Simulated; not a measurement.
# C2H4BCl: results and run times by method

C2H4BCl has 8 atoms, and is taken here as neutral and with spin multiplicity 1. A run at the CCSD(T)/def2-TZVPP level (191 basis functions) finished in 32 s, on 2 threads of an Intel Xeon 6975P-C (Granite Rapids). Every run below took under a minute.

Neighbour distances: C–Cl 1.62 to 2.05 Å, B–C 1.35 Å, C–H 1.07 to 1.08 Å, B–H 1.17 Å. Single points, run with an electronic-structure code. Settings: def2-TZVPP (191 functions). Each one ran with 2 threads of an Intel Xeon 6975P-C (Granite Rapids).
- PBE-D4: 1.8 s; energy −563.19223 hartree
- r²SCAN-D4: 3.5 s; energy −563.42055 hartree
- B3LYP-D4: 2.5 s; energy −563.54815 hartree
- PBE0-D4: 2.5 s; energy −563.22730 hartree, HOMO–LUMO gap 3.81 eV
- ωB97M-V: 6.5 s; energy −563.42273 hartree
- CCSD(T) (8 frozen orbitals): 32 s; energy −562.77305 hartree, correlation energy −0.72483 hartree

At the same numerical settings on the same kind of machine, r²SCAN-D4 took about 1.9 times as long as PBE-D4, ωB97M-V about 3.6 times and CCSD(T) about 18 times.

The CCSD(T) run was launched with `dft run in.yaml --threads 2 --pin off --events-out ev --progress --plain --max-ram 4352MiB`.

Times are wall-clock times, each measured once on a shared host, where other jobs can slow it. The times of the program are those of a development build of December 2026. Unless noted, its times include a search for a lower state from other starts. The results hold for the settings shown, and need not be converged.
